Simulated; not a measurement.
What PBEsol and CAM-B3LYP cost for C4H5F3

C4H5F3 (SMILES CC(F)=CC(F)F) has 12 atoms, and is taken here as neutral and with spin multiplicity 3, which need not be its ground state. A run at the CAM-B3LYP/aug-cc-pVDZ level (206 basis functions) needed 6.5 s, on 4 threads of an Arm Neoverse V2. Every run below took under a minute.

Neighbour distances: C–F 1.34 to 1.36 Å, C–C 1.32 to 1.48 Å, C–H 1.08 to 1.09 Å. Single point, run with an electronic-structure code. Settings: aug-cc-pVDZ (206 functions); unrestricted; density fitting. CAM-B3LYP took 6.5 s on 4 threads of an Arm Neoverse V2. Result: energy −454.68285 hartree.

Another geometry was used too. Neighbour distances: C–C 1.66 to 1.85 Å. No bond of normal length joins its 9 pieces, which come within 1.35 Å. The geometry need not be a minimum. Single point with forces, run with an electronic-structure code. Settings: def2-TZVP (247 functions); restricted open-shell. PBEsol took 10 s on 4 threads of an Arm Neoverse V2. Result: energy −452.60032 hartree, dipole 4.81 D.

The CAM-B3LYP/aug-cc-pVDZ run was launched with:
    dft run in.yaml --threads 4 --pin off --events-out ev --progress --plain --max-ram 11315MiB

Each time is the wall time of a single run on a host shared with other jobs, which makes it rough. The program was a development build of December 2026, and later builds may differ in speed. Unless noted, its times include a search for a lower state from other starts. The results hold for the settings shown, and need not be converged.
